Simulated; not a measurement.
# What B97M-V and PBE0 cost for C3H8S2

C3H8S2 has 13 atoms, and is taken here with a charge of −1 and with spin multiplicity 2. A run at the PBE0-D3(BJ)-ATM/aug-cc-pVTZ level (422 basis functions) finished in 52 s, on 4 threads of an Intel Xeon 6975P-C (Granite Rapids).

Neighbour distances: C–S 1.81 Å, C–C 1.52 Å, S–H 1.34 Å, C–H 1.09 to 1.10 Å. Single points with forces, computed with an electronic-structure code. Each run used 4 threads of an Intel Xeon 6975P-C (Granite Rapids).
- B97M-V (6-31++G**, 146 functions; restricted open-shell): 24 s; energy −915.28526 hartree
- PBE0-D3(BJ)-ATM (aug-cc-pVTZ, 422 functions; unrestricted): 52 s; energy −915.16856 hartree

No cost ratio is given, since the runs differ in settings.

The PBE0-D3(BJ)-ATM/aug-cc-pVTZ run was launched with `dft run in.yaml --threads 4 --pin off --events-out ev --progress --plain --max-ram 10444MiB`.

Each time is the wall time of a single run on a host shared with other jobs, which makes it rough. The times of the program are those of a development build of December 2026. Unless noted, its times include a search for a lower state from other starts. Results belong to these settings; their convergence is not shown here.
